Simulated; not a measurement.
How long does RPA@PBE take for ReTe4?

ReTe4 has 5 atoms, and is taken here as neutral and with spin multiplicity 2. A run at the RPA@PBE/def2-TZVP level (240 basis functions) needed 30 s, on 4 threads of an Arm Neoverse V2, building on an earlier run. Every run below took under a minute.

Neighbour distances: Re–Te 2.46 to 2.63 Å, Te–Te 2.77 Å. Single points, computed with an electronic-structure code. Settings: def2-TZVP (240 functions); unrestricted; no search from other starts; core potential; started from an earlier run. Each run used 4 threads of an Arm Neoverse V2.

Method     Energy (hartree)  Correlation energy (hartree)  Dipole (D)  Wall time  Notes
PBE-D4     −1150.63116       –                             0.91        10 s       also forces
B97M-V     −1150.50473       –                             –           38 s
r²SCAN-D4  −1151.04664       –                             –           24 s
PBE0-D4    −1150.61224       –                             –           30 s
PBE-QIDH   −1149.80304       –                             –           46 s       16 frozen orbitals
MP2        −1147.89309       −2.23016                      –           43 s       16 frozen orbitals
RPA@PBE    −1148.43170       −2.89428                      –           30 s       16 frozen orbitals

No ratio to PBE-D4 is drawn for the higher levels, since the runs differ in settings. ⟨S²⟩ of the unrestricted determinant reaches 2.88, against 0.75 for a pure spin state.

The RPA@PBE run was launched with:
    dft run in.yaml --threads 4 --pin off --events-out ev --progress --plain --max-ram 4787MiB

Each time is the wall time of a single run on a shared host, where other jobs can slow it. The program was a development build of December 2026, and later builds may differ in speed. Results belong to these settings; their convergence is not shown here.
